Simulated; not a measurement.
# How long does B3LYP take for SiH2SCl2?

SiH2SCl2 (SMILES S[SiH](Cl)Cl) has 6 atoms, and is taken here as neutral and with spin multiplicity 3, which need not be its ground state. A run at the B3LYP/6-31G* level (80 basis functions) took 24 s, on 1 thread of an Arm Neoverse V1. Every run below took under a minute.

Neighbour distances: Si–Cl 2.04 Å, Si–S 2.11 Å, S–H 1.35 Å, Si–H 1.47 Å. Single points, computed with an electronic-structure code. Settings: unrestricted. Each run used 1 thread of an Arm Neoverse V1.
- HF (3-21G, 56 functions): 5.4 s; energy −1598.56455 hartree
- B3LYP (6-31G*, 80 functions): 24 s; energy −1609.18137 hartree

No cost ratio is given, since the runs differ in settings.

The B3LYP/6-31G* run was launched with `dft run job.yaml --threads 1 --pin off --max-ram 2610MiB --events-out events.jsonl --progress --plain --runs-dir runs`.

Each time is the wall time of a single run on a host shared with other jobs, which makes it rough. The program was a development build of December 2026, and later builds may differ in speed. Unless noted, its times include a search for a lower state from other starts. The results hold for the settings shown, and need not be converged.
